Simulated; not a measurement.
# Be5O6 at 9 levels of theory: results, times and hardware

Be5O6 has 11 atoms, and is taken here as neutral and with spin multiplicity 1. A run at the CCSD(T)/def2-SVP level (129 basis functions) finished in 42 s, on 4 threads of an Arm Neoverse V2, building on an earlier run.

Neighbour distances: O–O 1.55 Å, Be–O 1.43 to 1.61 Å. Single points, run with an electronic-structure code. Settings: no search from other starts. Each run used 4 threads of an Arm Neoverse V2.

| Method | Basis | Energy (hartree) | Correlation energy (hartree) | HOMO–LUMO gap (eV) | Dipole (D) | Wall time | Notes |
| --- | --- | --- | --- | --- | --- | --- | --- |
| PBE-D4 | def2-TZVP (281 functions) | −525.21063 | – | 3.71 | 0.33 | 4.6 s | started from an earlier run; also forces |
| r²SCAN-D4 | def2-TZVP (281 functions) | −525.57045 | – | 4.42 | – | 7.5 s | started from an earlier run |
| HF | 6-31G (99 functions) | −522.75639 | – | 14.99 | – | 0.50 s |  |
| B3LYP-D4 | def2-TZVP (281 functions) | −525.88253 | – | 6.21 | – | 6.0 s | started from an earlier run |
| LC-ωPBE | def2-TZVP (281 functions) | −525.43626 | – | 12.04 | – | 4.3 s | started from an earlier run |
| PBE0-D4 | def2-TZVP (281 functions) | −525.21289 | – | 6.88 | – | 7.0 s | started from an earlier run |
| MP2 | def2-TZVP (281 functions) | −524.85231 | −1.74505 | – | – | 7.5 s | 6 frozen orbitals; started from an earlier run |
| RPA@PBE | def2-TZVP (281 functions) | −525.68249 | −2.67474 | – | – | 12 s | 6 frozen orbitals; started from an earlier run |
| CCSD(T) | def2-SVP (129 functions) | −523.71807 | −1.28853 | – | – | 42 s | 6 frozen orbitals; started from an earlier run |

No ratio to PBE-D4/def2-TZVP is drawn for the higher levels, since the runs differ in settings.

The CCSD(T)/def2-SVP run was launched with `dft run in.yaml --threads 4 --pin off --events-out ev --progress --plain --max-ram 4787MiB`.

Times are wall-clock times, each measured once on a shared host, where other jobs can slow it. The times of the program are those of a development build of December 2026. The results hold for the settings shown, and need not be converged.
